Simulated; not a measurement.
# How long does CCSD(T) take for Ge2S4?

Ge2S4 has 6 atoms, and is taken here as neutral and with spin multiplicity 5, which need not be its ground state. A run at the CCSD(T)/def2-SVP level (136 basis functions) finished in 68 s, on 4 threads of an Arm Neoverse V2, building on an earlier run.

Neighbour distances: Ge–Ge 2.74 Å, Ge–S 2.15 to 2.59 Å, S–S 1.96 Å. Single points, run with an electronic-structure code. Settings: unrestricted; no search from other starts. Each one ran with 4 threads of an Arm Neoverse V2.

| Method | Basis | Energy (hartree) | Correlation energy (hartree) | Wall time | Notes |
| --- | --- | --- | --- | --- | --- |
| PBE-D4 | def2-TZVP (244 functions) | −5745.58474 | – | 6.5 s | started from an earlier run |
| r²SCAN-D4 | def2-TZVP (244 functions) | −5746.73876 | – | 19 s | started from an earlier run |
| HF | 6-31G (106 functions) | −5739.96618 | – | 3.8 s |  |
| B3LYP-D4 | 6-31G (106 functions) | −5746.08452 | – | 3.7 s |  |
| BHLYP-D4 | def2-TZVP (244 functions) | −5746.80201 | – | 19 s | started from an earlier run |
| PBE0-D4 | def2-TZVP (244 functions) | −5745.78393 | – | 15 s | started from an earlier run |
| B2PLYP | def2-TZVP (244 functions) | −5745.60193 | – | 23 s | 38 frozen orbitals; started from an earlier run |
| MP2 | def2-TZVP (244 functions) | −5742.00884 | −1.09746 | 17 s | 38 frozen orbitals; started from an earlier run |
| CCSD(T) | def2-SVP (136 functions) | −5740.80525 | −0.98331 | 68 s | 38 frozen orbitals; started from an earlier run |

At the same numerical settings on the same kind of machine, B3LYP-D4/6-31G took about as long as HF/6-31G. No ratio to HF/6-31G is drawn for the other higher levels, since the runs differ in settings.

The CCSD(T)/def2-SVP run was launched with `dft run in.yaml --threads 4 --pin off --events-out ev --progress --plain --max-ram 4787MiB`.

Times are wall-clock times, each measured once on a host shared with other jobs, which makes it rough. The program was a development build of December 2026, and later builds may differ in speed. Results belong to these settings; their convergence is not shown here.
